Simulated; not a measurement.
The cost of calculations on C2H3NOSe

C2H3NOSe (SMILES C=[Se+]N=C[O-]) has 8 atoms, and is taken here as neutral and with spin multiplicity 1. A run at the CCSD(T)/def2-SVP level (103 basis functions) finished in 4.8 s, on 2 threads of an AMD EPYC 9R45 (Zen 5). Every run below took under ten seconds.

Neighbour distances include: N–Se 1.76 Å, C–Se 1.75 Å, C–O 1.22 Å, C–N 1.37 Å. Single points, computed with an electronic-structure code. Hardware for each run: 2 threads of an AMD EPYC 9R45 (Zen 5).

Method   Basis                       Energy (hartree)  Correlation energy (hartree)  Wall time  Notes
MP2      def2-TZVPP (214 functions)  −2607.64893       −1.03527                      2.4 s      13 frozen orbitals
CCSD(T)  def2-SVP (103 functions)    −2606.96755       −0.90733                      4.8 s      13 frozen orbitals

No cost ratio is given, since the runs differ in settings.

Another geometry was used too. Neighbour distances include: N–Se 1.74 Å, C–Se 1.75 Å, C–O 1.22 Å, C–N 1.35 Å. Single point, computed with an electronic-structure code. Settings: def2-SVP (103 functions); no search from other starts. r²SCAN-D4 took 0.64 s on 2 threads of an AMD EPYC 9R45 (Zen 5). Result: energy −2608.88825 hartree.

The CCSD(T)/def2-SVP run was launched with:
    dft run input.yaml --threads 2 --pin off --max-ram 4350MiB --events-out events.jsonl --progress --plain --runs-dir runs

Each time is the wall time of a single run on a shared host, where other jobs can slow it. The times of the program are those of a development build of December 2026. Unless noted, its times include a search for a lower state from other starts. Results belong to these settings; their convergence is not shown here.
